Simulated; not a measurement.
AlSiNH8O2 at 2 levels of theory: results, times and hardware

AlSiNH8O2 has 13 atoms, and is taken here as neutral and with spin multiplicity 1. A geometry optimisation at the PBE0/def2-SVP level (118 basis functions) needed 38 s, on 4 threads of an Arm Neoverse V2. Every run below took under a minute.

Neighbour distances at the start include: Al–O 1.70 Å, Si–N 1.74 Å, Si–H 1.49 to 1.50 Å, Al–H 1.57 Å. No bond of normal length joins AlH3O2 and SiNH5, which come within 1.87 Å. Geometry optimisation, run with an electronic-structure code. Settings: def2-SVP (118 functions). PBE0 took 38 s on 4 threads of an Arm Neoverse V2. Result: energy −741.28837 hartree, dipole 1.82 D.

Neighbour distances at the start include: Al–O 1.72 to 1.77 Å, Si–N 1.76 Å, Si–H 1.51 to 1.52 Å, Al–H 1.58 Å. No bond of normal length joins AlH3O2 and SiNH5, which come within 2.21 Å. Geometry optimisation, computed with an electronic-structure code. Settings: def2-SVP (118 functions). PBE took 40 s on 4 threads of an Arm Neoverse V1. Result: energy −741.22131 hartree, dipole 1.65 D.

The PBE0 run was launched with:
    dft run input.yaml --threads 4 --pin off --max-ram 5120MiB --backend cpu --events-out ev --progress --plain --runs-dir out

Each time is the wall time of a single run on a shared host, where other jobs can slow it. The times of the program are those of a development build of December 2026. Unless noted, its times include a search for a lower state from other starts. Results belong to these settings; their convergence is not shown here.
